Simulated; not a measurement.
# The cost of calculations on CHAlOS

CHAlOS (SMILES [Al][O]C=S) has 5 atoms, and is taken here as neutral and with spin multiplicity 1. A run at the r²SCAN-D4/def2-SVP level (69 basis functions) finished in 2.0 s, on 1 thread of an Arm Neoverse V1. Every run below took under ten seconds.

Neighbour distances: C–S 1.61 Å, Al–O 1.68 Å, C–O 1.31 Å, C–H 1.09 Å. Single points, run with an electronic-structure code. Hardware for each run: 1 thread of an Arm Neoverse V1.

| Method | Basis | Energy (hartree) | Wall time | Notes |
| --- | --- | --- | --- | --- |
| r²SCAN-D4 | def2-SVP (69 functions) | −754.16532 | 2.0 s | no search from other starts |
| HF | STO-3G (29 functions) | −743.98709 | 0.14 s |  |

No ratio is drawn from the two times, since the runs differ in settings.

The r²SCAN-D4/def2-SVP run was launched with `dft run input.yaml --threads 1 --pin off --max-ram 2610MiB --events-out events.jsonl --progress --plain --runs-dir runs`.

Times are wall-clock times, each measured once on a shared host, where other jobs can slow it. The program was a development build of December 2026, and later builds may differ in speed. Unless noted, its times include a search for a lower state from other starts. The results hold for the settings shown, and need not be converged.
